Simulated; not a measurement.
# GaSiH3OCl2 at 11 levels of theory: results, times and hardware

GaSiH3OCl2 (SMILES O[SiH](Cl)[GaH][Cl]) has 8 atoms, and is taken here as neutral and with spin multiplicity 1. A run at the CCSD(T)/def2-TZVPP level (247 basis functions) took 59 s, on 4 threads of an AMD EPYC 9R45 (Zen 5). Every run below took under a minute.

Neighbour distances include: Ga–Cl 2.15 Å, Ga–Si 2.41 Å, Si–Cl 2.07 Å, Si–O 1.64 Å. Single points, computed with an electronic-structure code. Hardware for each run: 4 threads of an AMD EPYC 9R45 (Zen 5).

| Method | Basis | Energy (hartree) | Correlation energy (hartree) | HOMO–LUMO gap (eV) | Dipole (D) | Wall time | Notes |
| --- | --- | --- | --- | --- | --- | --- | --- |
| LDA | def2-TZVPP (247 functions) | −3204.29577 | – | 3.44 | – | 0.60 s |  |
| BLYP-D4 | def2-TZVPP (247 functions) | −3212.06763 | – | 3.58 | – | 0.90 s |  |
| B97M-V | def2-TZVPP (247 functions) | −3211.30269 | – | 4.01 | – | 3.1 s |  |
| r²SCAN-D4 | def2-TZVPP (247 functions) | −3211.87504 | – | 4.07 | 2.88 | 2.0 s | also forces |
| CAM-B3LYP-D4 | def2-TZVPP (247 functions) | −3212.14166 | – | 7.76 | – | 1.9 s |  |
| HSE06-D4 | def2-TZVPP (247 functions) | −3211.22906 | – | 4.78 | – | 1.8 s |  |
| PBE0-D4 | def2-TZVPP (247 functions) | −3211.25516 | – | 5.54 | – | 1.6 s |  |
| PBE-QIDH | def2-TZVPP (247 functions) | −3210.65092 | – | – | – | 2.4 s | 25 frozen orbitals |
| MP2 | def2-QZVPP (446 functions) | −3209.37746 | −1.27048 | – | – | 8.5 s | 25 frozen orbitals |
| RPA@PBE | def2-TZVPP (247 functions) | −3209.48335 | −1.53823 | – | – | 2.0 s | 25 frozen orbitals |
| CCSD(T) | def2-TZVPP (247 functions) | −3209.06642 | −1.03789 | – | – | 59 s | 25 frozen orbitals |

With matching settings and hardware, PBE-QIDH/def2-TZVPP took about 0.76 times as long as B97M-V/def2-TZVPP, RPA@PBE/def2-TZVPP about 0.65 times and CCSD(T)/def2-TZVPP about 19 times. A ratio under one can come from fewer iterations or a quieter host. No ratio to B97M-V/def2-TZVPP is drawn for MP2/def2-QZVPP, since the runs differ in settings.

The CCSD(T)/def2-TZVPP run was launched with `dft run in.yaml --threads 4 --pin off --events-out ev --progress --plain --max-ram 10444MiB`.

Each time is the wall time of a single run on a host shared with other jobs, which makes it rough. The program was a development build of December 2026, and later builds may differ in speed. Unless noted, its times include a search for a lower state from other starts. The results hold for the settings shown, and need not be converged.
